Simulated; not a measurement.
# C4H4BN3: results and run times by method

C4H4BN3 (SMILES Bc1cn[nH]c1C#N) has 12 atoms, and is taken here as neutral and with spin multiplicity 1. A run at the r²SCAN-D4/def2-SVP level (132 basis functions) needed 2.0 s, on 2 threads of an Intel Xeon Platinum 8375C (Ice Lake). Every run below took under ten seconds.

Neighbour distances include: N–N 1.33 Å, C–N 1.15 to 1.35 Å, C–C 1.40 to 1.42 Å, B–C 1.53 Å. Single points, run with an electronic-structure code. Each run used 2 threads of an Intel Xeon Platinum 8375C (Ice Lake).

| Method | Basis | Energy (hartree) | HOMO–LUMO gap (eV) | Wall time | Notes |
| --- | --- | --- | --- | --- | --- |
| r²SCAN-D4 | def2-SVP (132 functions) | −343.43133 | 4.14 | 2.0 s | no search from other starts |
| HF | STO-3G (44 functions) | −337.47893 | – | 0.28 s |  |

No ratio is drawn from the two times, since the runs differ in settings.

The r²SCAN-D4/def2-SVP run was launched with `dft run input.yaml --threads 2 --pin off --max-ram 5220MiB --events-out events.jsonl --progress --plain --runs-dir runs`.

Times are wall-clock times, each measured once on a host shared with other jobs, which makes it rough. The times of the program are those of a development build of December 2026. Unless noted, its times include a search for a lower state from other starts. The results hold for the settings shown, and need not be converged.
